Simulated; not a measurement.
# Timings for C3H12O7SiTi: PBE, CCSD(T) and more

C3H12O7SiTi has 24 atoms, and is taken here as neutral and with spin multiplicity 1. A run at the CCSD(T)/def2-TZVP level (444 basis functions) needed 59 s, on one NVIDIA H100 GPU and 4 threads of an AMD EPYC 7R13 (Zen 3). Every run below took under a minute.

Neighbour distances include: Ti–Si 3.12 Å, Ti–O 1.76 to 1.81 Å, Si–O 1.64 to 1.66 Å, C–O 1.38 to 1.39 Å. Single points, computed with an electronic-structure code. Hardware for each run: one NVIDIA H100 GPU and 4 threads of an AMD EPYC 7R13 (Zen 3).

| Method | Basis | Energy (hartree) | Dipole (D) | Wall time | Notes |
| --- | --- | --- | --- | --- | --- |
| LDA | def2-TZVPP | −1779.76002 | 3.18 | 4.3 s | also forces |
| PBE-D4 | def2-TZVPP | −1786.73793 | 3.02 | 3.7 s | also forces |
| B97M-V | def2-TZVPP | −1787.35228 | 2.95 | 6.1 s | also forces |
| r²SCAN-D4 | def2-TZVPP | −1787.43446 | 3.06 | 4.6 s | also forces |
| B3LYP-D4 | def2-TZVPP | −1787.87628 | 3.09 | 3.8 s | also forces |
| PBE0-D4 | def2-TZVPP | −1786.77445 | 3.07 | 4.5 s | also forces |
| ωB97M-V | def2-TZVPP | −1787.49489 | 3.06 | 6.8 s | also forces |
| B2PLYP | def2-TZVPP | −1787.07360 | – | 6.0 s |  |
| MP2 | def2-TZVPP | −1785.42405 | – | 4.0 s |  |
| CCSD(T) | def2-TZVP (444 functions) | −1785.48747 | – | 59 s |  |

No ratio to PBE-D4/def2-TZVPP is drawn for the higher levels, because of different settings or a GPU on a shared host.

Times are wall-clock times, each measured once on a shared host, where other jobs can slow it. Other jobs may have used the GPU too. The program was a development build of December 2026, and later builds may differ in speed. Unless noted, its times include a search for a lower state from other starts. Results belong to these settings; their convergence is not shown here.
